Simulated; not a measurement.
What PBE and HSE06 cost for KAgBr2

The system is a crystal of composition KAgBr2. A run at the HSE06 level (4 atoms, 4×4×4 k mesh) finished in 2.7 min, on 2 threads of an Arm Neoverse N1.

Cell: 4 atoms, space group P4/mmm, edges of 4.368, 4.368 and 6.154 Å, angles of 90°, 29.35 Å³ per atom. Single points with forces, stress and bands on a path, computed with an electronic-structure code. Settings: no spin polarisation. Each one ran with 2 threads of an Arm Neoverse N1.

Method  Basis        k mesh  Gap (eV)  Pressure (GPa)  Wall time
PBE     PAW, 420 eV  6×6×4   1.12      0.9             11 s
r²SCAN  PAW, 500 eV  6×6×4   1.71      0.0             15 s
HSE06   PAW, 420 eV  4×4×4   2.47      0.8             2.7 min
PBE0    PAW, 420 eV  4×4×4   3.15      0.7             2.5 min

No ratio to PBE is drawn for r²SCAN, HSE06 or PBE0, since the runs differ in settings.

Starting cell: 4 atoms, space group P4/mmm, edges of 4.427, 4.427 and 6.235 Å, angles of 90°, 30.54 Å³ per atom. Relaxation of cell and atoms, run with an electronic-structure code. Further output: fields on a grid. Settings: plane waves to 500 eV with PAW; a 6×6×4 k mesh; no spin polarisation. r²SCAN took 54 s on 2 threads of an Arm Neoverse N1. Result: relaxed volume 29.35 Å³/atom, gap 1.71 eV.

The HSE06 run was launched with:
    dft run input.yaml --threads 2 --pin off --max-ram 2211MiB --backend cpu --events-out ev --progress --plain --runs-dir out

Each time is the wall time of a single run on a host shared with other jobs, which makes it rough. The times of the program are those of a development build of December 2026. Gaps are read on the k mesh, which can miss the band edges. Results belong to these settings; their convergence is not shown here.
